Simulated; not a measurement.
# Si2HOClF: results and run times by method

Si2HOClF (SMILES O=[Si][SiH](F)Cl) has 6 atoms, and is taken here as neutral and with spin multiplicity 2. A run at the r²SCAN-D4/def2-SVP level (87 basis functions) finished in 1.3 s, on 2 threads of an Intel Xeon 6975P-C (Granite Rapids). Every run below took under ten seconds.

Neighbour distances include: Si–Cl 2.03 Å, Si–Si 2.30 Å, Si–F 1.62 Å, Si–O 1.51 Å. Single points, run with an electronic-structure code. Settings: unrestricted. Each run used 2 threads of an Intel Xeon 6975P-C (Granite Rapids).
- r²SCAN-D4 (def2-SVP, 87 functions; no search from other starts): 1.3 s; energy −1214.29124 hartree
- HF (STO-3G, 38 functions): 0.86 s; energy −1198.24771 hartree

No cost ratio is given, since the runs differ in settings.

The r²SCAN-D4/def2-SVP run was launched with `dft run input.yaml --threads 2 --pin off --max-ram 4350MiB --events-out events.jsonl --progress --plain --runs-dir runs`.

Each time is the wall time of a single run on a shared host, where other jobs can slow it. The times of the program are those of a development build of December 2026. Unless noted, its times include a search for a lower state from other starts. Results belong to these settings; their convergence is not shown here.
